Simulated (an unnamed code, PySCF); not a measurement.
C4H5FSe at 4 levels of theory: results, times and hardware

C4H5FSe (SMILES FC1=C[Se]CC1) has 11 atoms, and is taken here as neutral and with spin multiplicity 1. A run at the CCSD(T)/def2-SVP level (127 basis functions) needed 28 s in the unnamed code, on 2 threads of an Intel Xeon at 2.7 GHz.

Neighbour distances: C–Se 1.90 to 1.98 Å, C–F 1.33 Å, C–C 1.33 to 1.52 Å, C–H 1.09 to 1.11 Å. Single points, computed with the unnamed code. Each run used 2 threads of an Intel Xeon at 2.7 GHz.

Method   Basis                       Energy (hartree)  Correlation energy (hartree)  Wall time  Notes
MP2      def2-TZVPP (273 functions)  −2654.90137       −1.16972                      12 s       14 frozen orbitals
CCSD(T)  def2-SVP (127 functions)    −2654.15713       −1.02225                      28 s       14 frozen orbitals

No cost ratio is given, since the runs differ in settings.

Another geometry was used too. Neighbour distances: C–Se 1.89 to 1.99 Å, C–F 1.35 Å, C–C 1.33 to 1.52 Å, C–H 1.07 to 1.09 Å. TDDFT calculation with polarisability and fields on a grid, run with PySCF 2.14.0 (with in-house routines). Settings: def2-SVPD (184 functions); density fitting; PBE0 (6 singlets and 2 triplets). Result: lowest singlet excitation 3.89 eV, HOMO–LUMO gap 5.40 eV.

Another geometry was used too. Neighbour distances: C–Se 1.89 to 1.99 Å, C–F 1.35 Å, C–C 1.33 to 1.52 Å, C–H 1.07 to 1.10 Å. Single point, run with the unnamed code. Settings: def2-SVP (127 functions); no search from other starts. r²SCAN-D4 took 3.3 s on 2 threads of an Intel Xeon at 2.7 GHz. Result: energy −2656.17565 hartree.

The CCSD(T)/def2-SVP run was launched with:
    dft run input.yaml --threads 2 --pin off --max-ram 4350MiB --events-out events.jsonl --progress --plain --runs-dir runs

Each time is the wall time of a single run on a host shared with other jobs, which makes it rough. The unnamed code was a development build of December 2026, and later builds may differ in speed. Unless noted, its times include a search for a lower state from other starts. Results belong to these settings; their convergence is not shown here.
